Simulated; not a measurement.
# SiPNH5: results and run times by method

SiPNH5 (SMILES N[SiH2][PH]) has 8 atoms, and is taken here as neutral and with spin multiplicity 2. A run at the CCSD(T)/def2-SVP level (75 basis functions) needed 14 s, on 1 thread of an Intel Xeon at 2.5 GHz (Skylake/Cascade Lake). Every run below took under a minute.

Neighbour distances include: Si–P 2.28 Å, Si–N 1.74 Å, P–H 1.44 Å, Si–H 1.49 Å. Single points, computed with an electronic-structure code. Settings: unrestricted. Each run used 1 thread of an Intel Xeon at 2.5 GHz (Skylake/Cascade Lake).

| Method | Basis | Energy (hartree) | Correlation energy (hartree) | Dipole (D) | Wall time | Notes |
| --- | --- | --- | --- | --- | --- | --- |
| PBE0 | def2-TZVPD (168 functions) | −688.32382 | – | 0.97 | 19 s | also forces |
| MP2 | def2-TZVPP (185 functions) | −687.55944 | −0.46958 | – | 14 s | 11 frozen orbitals |
| CCSD(T) | def2-SVP (75 functions) | −687.22425 | −0.42828 | – | 14 s | 11 frozen orbitals |

No ratio to PBE0/def2-TZVPD is drawn for MP2/def2-TZVPP or CCSD(T)/def2-SVP, since the runs differ in settings.

Another geometry was used too. Neighbour distances include: Si–P 2.24 Å, Si–N 1.72 Å, P–H 1.39 Å, Si–H 1.46 Å. Single point, computed with an electronic-structure code. Settings: def2-SVP (75 functions); unrestricted; no search from other starts. r²SCAN-D4 took 6.3 s on 1 thread of an Intel Xeon at 2.5 GHz (Skylake/Cascade Lake). Result: energy −688.26468 hartree.

The CCSD(T)/def2-SVP run was launched with `dft run input.yaml --threads 1 --pin off --max-ram 2610MiB --events-out events.jsonl --progress --plain --runs-dir runs`.

Times are wall-clock times, each measured once on a shared host, where other jobs can slow it. The times of the program are those of a development build of December 2026. Unless noted, its times include a search for a lower state from other starts. Results belong to these settings; their convergence is not shown here.
